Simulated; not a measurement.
# Timings for As3: PBE, CCSD(T) and more

As3 has 3 atoms, and is taken here with a charge of −1 and with spin multiplicity 1. A run at the CCSD(T)/def2-TZVPPD level (162 basis functions) needed 7.5 s, on 4 threads of an Arm Neoverse V2, building on an earlier run. Every run below took under ten seconds.

Neighbour distances: As–As 2.18 Å. Single points, run with an electronic-structure code. Settings: no search from other starts; started from an earlier run. Each run used 4 threads of an Arm Neoverse V2.

| Method | Basis | Energy (hartree) | Correlation energy (hartree) | HOMO–LUMO gap (eV) | Wall time | Notes |
| --- | --- | --- | --- | --- | --- | --- |
| PBE-D4 | def2-TZVPD (162 functions) | −6706.70765 | – | 2.18 | 1.5 s | also forces |
| revPBE-D4 | def2-TZVPD (162 functions) | −6707.17974 | – | 2.19 | 1.2 s |  |
| r²SCAN-D4 | def2-TZVPD (162 functions) | −6707.67610 | – | 2.38 | 2.5 s |  |
| PBE0-D4 | def2-TZVPD (162 functions) | −6706.88268 | – | 3.48 | 3.2 s |  |
| ωB97M-V | def2-TZVPD (162 functions) | −6707.30632 | – | 6.71 | 6.5 s |  |
| CCSD(T) | def2-TZVPPD (162 functions) | −6703.45480 | −0.83451 | – | 7.5 s | 27 frozen orbitals |

No ratio to PBE-D4/def2-TZVPD is drawn for the higher levels, since the runs differ in settings.

The CCSD(T)/def2-TZVPPD run was launched with `dft run in.yaml --threads 4 --pin off --events-out ev --progress --plain --max-ram 3916MiB`.

Each time is the wall time of a single run on a shared host, where other jobs can slow it. The program was a development build of December 2026, and later builds may differ in speed. The results hold for the settings shown, and need not be converged.
